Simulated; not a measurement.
# C2H2F2Ga: results and run times by method

C2H2F2Ga has 7 atoms, and is taken here with a charge of +1 and with spin multiplicity 1. A run at the CCSD(T)/def2-SVP level (98 basis functions) finished in 12 s, on 1 thread of an Intel Xeon Platinum 8488C (Sapphire Rapids). Every run below took under a minute.

Neighbour distances: C–F 1.28 Å, C–C 1.36 Å, C–H 1.09 Å. No bond of normal length joins C2H2F2 and Ga, which come within 2.51 Å. Single points, run with an electronic-structure code. Hardware for each run: 1 thread of an Intel Xeon Platinum 8488C (Sapphire Rapids).

| Method | Basis | Energy (hartree) | Correlation energy (hartree) | HOMO–LUMO gap (eV) | Wall time | Notes |
| --- | --- | --- | --- | --- | --- | --- |
| PBE0 | def2-TZVPD (226 functions) | −2201.26156 | – | 5.62 | 11 s | also forces |
| MP2 | def2-TZVPP (200 functions) | −2199.88152 | −0.99066 | – | 6.6 s | 13 frozen orbitals |
| CCSD(T) | def2-SVP (98 functions) | −2199.14630 | −0.84600 | – | 12 s | 13 frozen orbitals |

No ratio to PBE0/def2-TZVPD is drawn for MP2/def2-TZVPP or CCSD(T)/def2-SVP, since the runs differ in settings.

Another geometry was used too. Neighbour distances: C–F 1.36 Å, C–C 1.30 Å, C–H 1.08 Å. No bond of normal length joins C2H2F2 and Ga, which come within 2.56 Å. Single point, run with an electronic-structure code. Settings: def2-SVP (98 functions); no search from other starts. r²SCAN-D4 took 1.9 s on 1 thread of an Intel Xeon Platinum 8488C (Sapphire Rapids). Result: energy −2201.06904 hartree, HOMO–LUMO gap 3.62 eV.

The CCSD(T)/def2-SVP run was launched with `dft run input.yaml --threads 1 --pin off --max-ram 2610MiB --events-out events.jsonl --progress --plain --runs-dir runs`.

Each time is the wall time of a single run on a shared host, where other jobs can slow it. The times of the program are those of a development build of December 2026. Unless noted, its times include a search for a lower state from other starts. The results hold for the settings shown, and need not be converged.
